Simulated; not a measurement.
# CH3Si2: results and run times by method

CH3Si2 (SMILES C1=[SiH][SiH-]1) has 6 atoms, and is taken here with a charge of −1 and with spin multiplicity 3, which need not be its ground state. A run at the r²SCAN-D4/def2-SVPD level (92 basis functions) took 2.3 s, on 1 thread of an Intel Xeon 6975P-C (Granite Rapids).

Neighbour distances: Si–Si 2.29 Å, Si–C 1.85 to 1.89 Å, Si–H 1.52 to 1.58 Å, C–H 1.11 Å. Single points, run with an electronic-structure code. Settings: unrestricted. Each one ran with 1 thread of an Intel Xeon 6975P-C (Granite Rapids).

| Method | Basis | Energy (hartree) | Wall time | Notes |
| --- | --- | --- | --- | --- |
| r²SCAN-D4 | def2-SVPD (92 functions) | −618.50835 | 2.3 s | no search from other starts |
| HF | STO-3G (26 functions) | −610.00375 | 0.12 s |  |

No ratio is drawn from the two times, since the runs differ in settings. The highest filled level lies above zero in at least one run, where the extra charge is then held only by the finite basis.

The r²SCAN-D4/def2-SVPD run was launched with `dft run input.yaml --threads 1 --pin off --max-ram 2610MiB --events-out events.jsonl --progress --plain --runs-dir runs`.

Each time is the wall time of a single run on a host shared with other jobs, which makes it rough. The program was a development build of December 2026, and later builds may differ in speed. Unless noted, its times include a search for a lower state from other starts. Results belong to these settings; their convergence is not shown here.
